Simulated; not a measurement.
# The cost of calculations on C2H8InN

C2H8InN has 12 atoms, and is taken here with a charge of +1 and with spin multiplicity 2. A run at the PBE0-D4/def2-TZVP level (191 basis functions) needed 5.0 s, on 4 threads of an Arm Neoverse V2, building on an earlier run. Every run below took under ten seconds.

Neighbour distances: In–N 2.05 Å, C–N 1.44 Å, In–H 1.72 Å, C–H 1.10 to 1.11 Å. Single points, computed with an electronic-structure code. Settings: def2-TZVP (191 functions); unrestricted; no search from other starts; core potential; started from an earlier run. Each one ran with 4 threads of an Arm Neoverse V2.
- PBE-D4: 3.1 s; energy −325.46776 hartree
- r²SCAN-D4: 7.0 s; energy −325.63697 hartree
- PBE0-D4: 5.0 s; energy −325.48607 hartree

No ratio to PBE-D4 is drawn for r²SCAN-D4 or PBE0-D4, because of a start from an earlier run.

The PBE0-D4 run was launched with `dft run in.yaml --threads 4 --pin off --events-out ev --progress --plain --max-ram 3916MiB`.

Each time is the wall time of a single run on a shared host, where other jobs can slow it. The program was a development build of December 2026, and later builds may differ in speed. Results belong to these settings; their convergence is not shown here.
